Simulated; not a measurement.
# CH9FSi3 at 8 levels of theory: results, times and hardware

CH9FSi3 (SMILES C[SiH2][SiH2][SiH2]F) has 14 atoms, and is taken here as neutral and with spin multiplicity 1. A run at the CCSD(T)/def2-TZVPP level (314 basis functions) needed 7.0 s, on one NVIDIA H100 GPU and 2 threads of an AMD EPYC 7R13 (Zen 3). Every run below took under ten seconds.

Neighbour distances include: Si–Si 2.34 Å, Si–F 1.61 Å, Si–C 1.87 Å, Si–H 1.49 Å. Single points, run with an electronic-structure code. Each one ran with one NVIDIA H100 GPU and 2 threads of an AMD EPYC 7R13 (Zen 3).

| Method | Basis | Energy (hartree) | Correlation energy (hartree) | HOMO–LUMO gap (eV) | Dipole (D) | Wall time | Notes |
| --- | --- | --- | --- | --- | --- | --- | --- |
| PBE-D4 | def2-TZVPP (314 functions) | −1011.38857 | – | 5.17 | 0.58 | 2.4 s | also forces |
| r²SCAN-D4 | def2-TZVPP (314 functions) | −1011.84912 | – | 5.70 | 0.60 | 2.9 s | also forces |
| B3LYP-D4 | def2-TZVPP (314 functions) | −1012.08684 | – | 6.75 | 0.66 | 2.4 s | also forces |
| PBE0-D4 | def2-TZVPP (314 functions) | −1011.48840 | – | 7.10 | – | 2.1 s |  |
| ωB97X-V | def2-TZVPP (314 functions) | −1011.81472 | – | 11.34 | – | 3.8 s |  |
| B2PLYP | def2-TZVPP (314 functions) | −1011.53208 | – | – | – | 5.5 s | 17 frozen orbitals |
| MP2 | def2-QZVPP (594 functions) | −1010.40765 | −0.86783 | – | – | 7.5 s | 17 frozen orbitals |
| CCSD(T) | def2-TZVPP (314 functions) | −1010.41096 | −0.90487 | – | – | 7.0 s | 17 frozen orbitals |

No ratio to PBE-D4/def2-TZVPP is drawn for the higher levels, because of different settings or a GPU on a shared host.

The CCSD(T)/def2-TZVPP run was launched with `dft run in.yaml --threads 2 --pin off --events-out ev --progress --plain --max-ram 22528MiB --backend cuda --devices 0, --max-vram 18GiB`.

Times are wall-clock times, each measured once on a host shared with other jobs, which makes it rough. Other jobs may have used the GPU too. The times of the program are those of a development build of December 2026. Unless noted, its times include a search for a lower state from other starts. The results hold for the settings shown, and need not be converged.
